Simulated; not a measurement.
# The cost of calculations on VH2O

VH2O has 4 atoms, and is taken here with a charge of +1 and with spin multiplicity 5, which need not be its ground state. A run at the PBE0-D4/def2-SVP level (55 basis functions) needed 16 s, on 2 threads of an Intel Xeon at 2.5 GHz (Skylake/Cascade Lake).

Neighbour distances: V–O 2.08 Å, O–H 0.96 Å. Single points, computed with an electronic-structure code. Settings: unrestricted. Hardware for each run: 2 threads of an Intel Xeon at 2.5 GHz (Skylake/Cascade Lake).

| Method | Basis | Energy (hartree) | Wall time | Notes |
| --- | --- | --- | --- | --- |
| LDA | def2-TZVPP | −1017.46296 | 34 s |  |
| PBE-D4 | def2-TZVPP | −1019.86881 | 73 s |  |
| r²SCAN-D4 | def2-TZVPP | −1020.11946 | 2.1 min |  |
| B3LYP-D4 | def2-TZVPP | −1020.20632 | 39 s |  |
| PBE0-D4 | def2-SVP (55 functions) | −1019.68001 | 16 s |  |
| ωB97M-V | def2-TZVPP | −1020.09473 | 2.0 min |  |
| B2PLYP | def2-TZVPP | −1019.96213 | 59 s | 6 frozen orbitals |

No ratio to PBE-D4/def2-TZVPP is drawn for the higher levels, because of different settings or searches for a lower state.

The PBE0-D4/def2-SVP run was launched with `dft run input.yaml --threads 2 --pin off --max-ram 5120MiB --backend cpu --events-out ev --progress --plain --runs-dir out`.

Each time is the wall time of a single run on a host shared with other jobs, which makes it rough. The times of the program are those of a development build of December 2026. Unless noted, its times include a search for a lower state from other starts. Results belong to these settings; their convergence is not shown here.
